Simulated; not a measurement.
# Timings for C2H3AlN: PBE, CCSD(T) and more

C2H3AlN has 7 atoms, and is taken here with a charge of −1 and with spin multiplicity 1. A run at the CCSD(T)/def2-TZVPPD level (210 basis functions) finished in 64 s, on 2 threads of an Arm Neoverse V1. Every run below took under five minutes.

Neighbour distances include: Al–C 2.13 Å, C–N 1.16 Å, C–C 1.42 Å, Al–H 1.70 Å. Single points, run with an electronic-structure code. Settings: def2-TZVPPD (210 functions). Hardware for each run: 2 threads of an Arm Neoverse V1.

| Method | Energy (hartree) | Correlation energy (hartree) | HOMO–LUMO gap (eV) | Wall time | Notes |
| --- | --- | --- | --- | --- | --- |
| PBE-D4 | −374.95287 | – | – | 2.5 s |  |
| r²SCAN-D4 | −375.14164 | – | – | 5.0 s |  |
| B3LYP-D4 | −375.28890 | – | – | 4.0 s |  |
| PBE0-D4 | −374.97710 | – | 3.15 | 3.3 s |  |
| ωB97M-V | −375.18375 | – | – | 12 s |  |
| CCSD(T) | −374.53896 | −0.65264 | – | 64 s | 8 frozen orbitals |

With matching settings and hardware, r²SCAN-D4 took about 2.0 times as long as PBE-D4, ωB97M-V about 4.9 times and CCSD(T) about 26 times.

The CCSD(T) run was launched with `dft run in.yaml --threads 2 --pin off --events-out ev --progress --plain --max-ram 4352MiB`.

Each time is the wall time of a single run on a shared host, where other jobs can slow it. The times of the program are those of a development build of December 2026. Unless noted, its times include a search for a lower state from other starts. Results belong to these settings; their convergence is not shown here.
